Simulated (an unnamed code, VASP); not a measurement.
# Timings for In3AlN4: PBE, HSE06 and more

The system is a crystal of composition In3AlN4. A run at the HSE06 level (8 atoms, 4×4×4 k mesh) needed 47 s in the unnamed code, on one NVIDIA H100 GPU and 2 threads of an AMD EPYC 7R13 (Zen 3).

Cell: 8 atoms, space group Cm, edges of 5.929, 5.929 and 5.942 Å, angles of 99.5°, 99.5° and 33.4°, 14.15 Å³ per atom. Single points with forces, stress, bands on a path and fields on a grid, run with the unnamed code. Settings: no spin polarisation.

| Method | Basis | k mesh | Gap (eV) | Pressure (GPa) | Largest force (eV/Å) | Wall time | Hardware |
| --- | --- | --- | --- | --- | --- | --- | --- |
| PBE | PAW, 420 eV | 8×8×4 | 0.26 | 4.0 | 0.078 | 20 s | 2 threads, AMD EPYC 7R13 (Zen 3) |
| r²SCAN | PAW, 500 eV | 8×8×4 | 0.57 | 0.0 | 0.004 | 34 s | 2 threads, AMD EPYC 7R13 (Zen 3) |
| HSE06 | PAW, 420 eV | 4×4×4 | 1.25 | −1.2 | 0.159 | 47 s | 1 × NVIDIA H100 + 2 threads, AMD EPYC 7R13 (Zen 3) |
| PBE0 | PAW, 420 eV | 4×4×4 | 1.91 | −1.4 | 0.166 | 76 s | 1 × NVIDIA H100 + 2 threads, AMD EPYC 7R13 (Zen 3) |

No ratio to PBE is drawn for r²SCAN, HSE06 or PBE0, since the runs differ in hardware or settings.

Starting cell: 8 atoms, space group Cm, edges of 5.983, 5.983 and 5.995 Å, angles of 99.5°, 99.5° and 33.4°, 14.55 Å³ per atom. Relaxation of cell and atoms, computed with VASP 6.6.1. Settings: plane waves to 660 eV with PAW (Al, In_d, N); an 8×8×4 k mesh; no spin polarisation; r²SCAN. Result: relaxed volume 14.19 Å³/atom, gap 0.59 eV.

r²SCAN includes a first relaxation with PBE.

Each step of the r²SCAN (VASP) run was launched with `mpirun -np 1 vasp_std > vasp.out`.

Times are wall-clock times, each measured once on a host shared with other jobs, which makes it rough. Other jobs may have used the GPU too. The unnamed code was a development build of December 2026, and later builds may differ in speed. Gaps are read on the k mesh, which can miss the band edges. The results hold for the settings shown, and need not be converged.
